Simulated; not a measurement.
# CH3OS at 6 levels of theory: results, times and hardware

CH3OS has 6 atoms, and is taken here with a charge of −1 and with spin multiplicity 1. A run at the CCSD(T)/def2-TZVPPD level (179 basis functions) needed 30 s, on 2 threads of an Arm Neoverse V2. Every run below took under a minute.

Neighbour distances: C–O 1.27 Å, S–H 1.34 Å, O–H 1.09 Å, C–H 1.14 Å. No bond of normal length joins CH2O and HS, which come within 1.84 Å. Single points, run with an electronic-structure code. Settings: def2-TZVPPD (179 functions). Each one ran with 2 threads of an Arm Neoverse V2.

| Method | Energy (hartree) | Correlation energy (hartree) | HOMO–LUMO gap (eV) | Wall time | Notes |
| --- | --- | --- | --- | --- | --- |
| PBE-D4 | −513.04926 | – | – | 1.6 s |  |
| r²SCAN-D4 | −513.25484 | – | – | 3.0 s |  |
| B3LYP-D4 | −513.37803 | – | – | 3.1 s |  |
| PBE0-D4 | −513.07667 | – | 4.43 | 2.6 s |  |
| ωB97M-V | −513.28144 | – | – | 7.5 s |  |
| CCSD(T) | −512.66101 | −0.65819 | – | 30 s | 7 frozen orbitals |

With matching settings and hardware, r²SCAN-D4 took about 1.8 times as long as PBE-D4, ωB97M-V about 4.7 times and CCSD(T) about 19 times.

The CCSD(T) run was launched with `dft run in.yaml --threads 2 --pin off --events-out ev --progress --plain --max-ram 4352MiB`.

Each time is the wall time of a single run on a shared host, where other jobs can slow it. The times of the program are those of a development build of December 2026. Unless noted, its times include a search for a lower state from other starts. Results belong to these settings; their convergence is not shown here.
